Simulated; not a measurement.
The cost of calculations on MnCl3

MnCl3 has 4 atoms, and is taken here as neutral and with spin multiplicity 3, which need not be its ground state. A run at the RPA@PBE/def2-TZVP level (156 basis functions) took 32 s, on 4 threads of an Arm Neoverse V1, building on an earlier run. Every run below took under a minute.

Neighbour distances: Mn–Cl 2.11 to 2.13 Å. Single points, computed with an electronic-structure code. Settings: unrestricted; no search from other starts. Each run used 4 threads of an Arm Neoverse V1.

Method      Basis                      Energy (hartree)  Correlation energy (hartree)  Wall time  Notes
BLYP-D4     def2-TZVP (156 functions)  −2531.82631       –                             8.0 s      started from an earlier run
PBE-D4      def2-TZVP (156 functions)  −2530.97573       –                             33 s       started from an earlier run
r²SCAN-D4   def2-TZVP (156 functions)  −2531.65293       –                             21 s       started from an earlier run
HF          6-31G (66 functions)       −2528.07772       –                             1.4 s
PBE0-D4     def2-TZVP (156 functions)  −2531.06915       –                             41 s       started from an earlier run
r²SCAN0-D4  def2-TZVP (156 functions)  −2531.58817       –                             27 s       started from an earlier run
ωB97X-V     def2-TZVP (156 functions)  −2531.37538       –                             47 s       started from an earlier run
RPA@PBE     def2-TZVP (156 functions)  −2529.86240       −1.65981                      32 s       20 frozen orbitals; started from an earlier run

No ratio to PBE-D4/def2-TZVP is drawn for the higher levels, because of a start from an earlier run. ⟨S²⟩ of the unrestricted determinant reaches 3.85, against 2.00 for a pure spin state.

The RPA@PBE/def2-TZVP run was launched with:
    dft run in.yaml --threads 4 --pin off --events-out ev --progress --plain --max-ram 3916MiB

Times are wall-clock times, each measured once on a shared host, where other jobs can slow it. The times of the program are those of a development build of December 2026. The results hold for the settings shown, and need not be converged.
